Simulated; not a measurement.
# How long does PBE0 take for C5H15NO3S?

C5H15NO3S (SMILES CS(=O)(=O)[O-].C[N+](C)(C)C) has 25 atoms, and is taken here as neutral and with spin multiplicity 3, which need not be its ground state. A run at the PBE0-D4/def2-TZVP level (406 basis functions) needed 2.2 min, on 4 threads of an Arm Neoverse N1.

Neighbour distances: S–O 1.51 Å, C–S 1.81 Å, C–N 1.50 to 1.51 Å, C–H 1.11 to 1.12 Å. No bond of normal length joins CH3O3S and C4H12N, which come within 1.96 Å. Single points, run with an electronic-structure code. Settings: def2-TZVP (406 functions); unrestricted; no search from other starts. Each one ran with 4 threads of an Arm Neoverse N1.

| Method | Energy (hartree) | Wall time | Notes |
| --- | --- | --- | --- |
| PBE-D4 | −877.42660 | 31 s | started from an earlier run |
| PBE0-D4 | −877.45157 | 2.2 min |  |

No ratio is drawn from the two times, since the runs differ in settings.

The PBE0-D4 run was launched with `dft run in.yaml --threads 4 --pin off --events-out ev --progress --plain --max-ram 6963MiB`.

Times are wall-clock times, each measured once on a host shared with other jobs, which makes it rough. The program was a development build of December 2026, and later builds may differ in speed. The results hold for the settings shown, and need not be converged.
